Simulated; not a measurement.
# Timings for Cs3F2: PBE, PBE0 and more

Cs3F2 has 5 atoms, and is taken here with a charge of +1 and with spin multiplicity 1. A run at the PBE0-D4/def2-TZVP level (149 basis functions) took 2.2 s, on 4 threads of an Arm Neoverse V1, building on an earlier run.

Neighbour distances: Cs–Cs 4.17 to 4.93 Å, Cs–F 2.61 to 2.76 Å. Single points, computed with an electronic-structure code. Settings: def2-TZVP (149 functions); no search from other starts; core potential. Each one ran with 4 threads of an Arm Neoverse V1.

| Method | Energy (hartree) | HOMO–LUMO gap (eV) | Wall time | Notes |
| --- | --- | --- | --- | --- |
| PBE-D4 | −260.14150 | 3.49 | 1.9 s | started from an earlier run |
| r²SCAN-D4 | −260.26277 | 4.52 | 3.6 s | started from an earlier run |
| PBE0-D4 | −260.11533 | 5.75 | 2.2 s | started from an earlier run |
| ωB97M-V | −260.05686 | – | 10 s |  |

No ratio to PBE-D4 is drawn for r²SCAN-D4, PBE0-D4 or ωB97M-V, because of different settings or a start from an earlier run.

The PBE0-D4 run was launched with `dft run in.yaml --threads 4 --pin off --events-out ev --progress --plain --max-ram 3916MiB`.

Each time is the wall time of a single run on a host shared with other jobs, which makes it rough. The program was a development build of December 2026, and later builds may differ in speed. The results hold for the settings shown, and need not be converged.
